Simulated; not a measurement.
# How long does r²SCAN take for BaFeO2?

The system is a crystal of composition BaFeO2. A run at the r²SCAN level (12 atoms, 6×6×6 k mesh) finished in 7.1 min, on 1 thread of an Intel Xeon at 2.7 GHz.

Cell: 12 atoms, space group P3_221, edges of 5.823, 5.823 and 6.882 Å, angles of 90°, 90° and 120°, 16.84 Å³ per atom. Single points with forces, stress and populations, run with an electronic-structure code. Settings: a 6×6×6 k mesh; spin-polarised. Each run used 1 thread of an Intel Xeon at 2.7 GHz.

| Method | Basis | Gap (eV) | Pressure (GPa) | Net moment (μB) | Wall time | Notes |
| --- | --- | --- | --- | --- | --- | --- |
| PBE | PAW, 420 eV | none | 0.0 | 12.00 | 10 min | also bands on a path, DOS and fields on a grid |
| r²SCAN | PAW, 500 eV | 0.11 | −1.3 | 12.00 | 7.1 min |  |

No cost ratio is given, since the runs differ in settings.

The r²SCAN run was launched with `dft run input.yaml --threads 1 --pin off --max-ram 2560MiB --backend cpu --events-out ev --progress --plain --runs-dir out`.

Times are wall-clock times, each measured once on a host shared with other jobs, which makes it rough. The program was a development build of December 2026, and later builds may differ in speed. With spin, its times can include a search for a lower state. Gaps are read on the k mesh, which can miss the band edges. Some runs may not have reached the lowest state. The results hold for the settings shown, and need not be converged.
